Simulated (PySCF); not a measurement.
# What mPW1PW91 and PBE0 cost for C5H12OSi2

C5H12OSi2 (SMILES C=C[Si]1(O[SiH3])CCC1) has 20 atoms, and is taken here as neutral and with spin multiplicity 1. An NMR calculation at the PBE0/pcSseg-1 level (210 basis functions) took 31 s in PySCF, on 1 thread of an Arm Neoverse V2. Every run below took under a minute.

Neighbour distances include: Si–O 1.66 Å, Si–C 1.86 to 1.89 Å, C–C 1.34 to 1.55 Å, Si–H 1.49 to 1.50 Å. NMR calculations, computed with PySCF 2.14.0 (with in-house routines). Settings: pcSseg-1 (210 functions); density fitting. Each run used 1 thread of an Arm Neoverse V2.

| Method | Mean C shielding (ppm) | Mean H shielding (ppm) | HOMO–LUMO gap (eV) | Wall time | Notes |
| --- | --- | --- | --- | --- | --- |
| PBE0 | 116.5 | 27.66 | 7.13 | 31 s | continuum solvent, dichloromethane |
| mPW1PW91 | 115.6 | 27.80 | 7.19 | 28 s |  |

No ratio is drawn from the two times, since the runs differ in settings.

Times are wall-clock times, each measured once on a host shared with other jobs, which makes it rough. The results hold for the settings shown, and need not be converged.
